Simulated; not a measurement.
# The cost of calculations on SnAsH3Te

SnAsH3Te (SMILES [AsH2][Sn]#[TeH]) has 6 atoms, and is taken here as neutral and with spin multiplicity 3, which need not be its ground state. A run at the PBE0/def2-TZVPD level (196 basis functions) took 15 s, on 1 thread of an AMD EPYC 9R45 (Zen 5). Every run below took under a minute.

Neighbour distances: Sn–Te 2.79 Å, Sn–As 2.72 Å, Te–H 1.68 Å, As–H 1.53 Å. Single point, run with an electronic-structure code. Settings: def2-TZVPD (196 functions); unrestricted; core potential. PBE0 took 15 s on 1 thread of an AMD EPYC 9R45 (Zen 5). Result: energy −2719.73110 hartree.

Another geometry was used too. Neighbour distances: Sn–Te 2.71 Å, Sn–As 2.65 Å, Te–H 1.65 Å, As–H 1.51 Å. Single point, run with an electronic-structure code. Settings: def2-SVP (99 functions); unrestricted; no search from other starts; core potential. r²SCAN-D4 took 2.2 s on 1 thread of an AMD EPYC 9R45 (Zen 5). Result: energy −2719.87618 hartree.

The PBE0/def2-TZVPD run was launched with `dft run input.yaml --threads 1 --pin off --max-ram 2610MiB --events-out events.jsonl --progress --plain --runs-dir runs`.

Times are wall-clock times, each measured once on a shared host, where other jobs can slow it. The times of the program are those of a development build of December 2026. Unless noted, its times include a search for a lower state from other starts. Results belong to these settings; their convergence is not shown here.
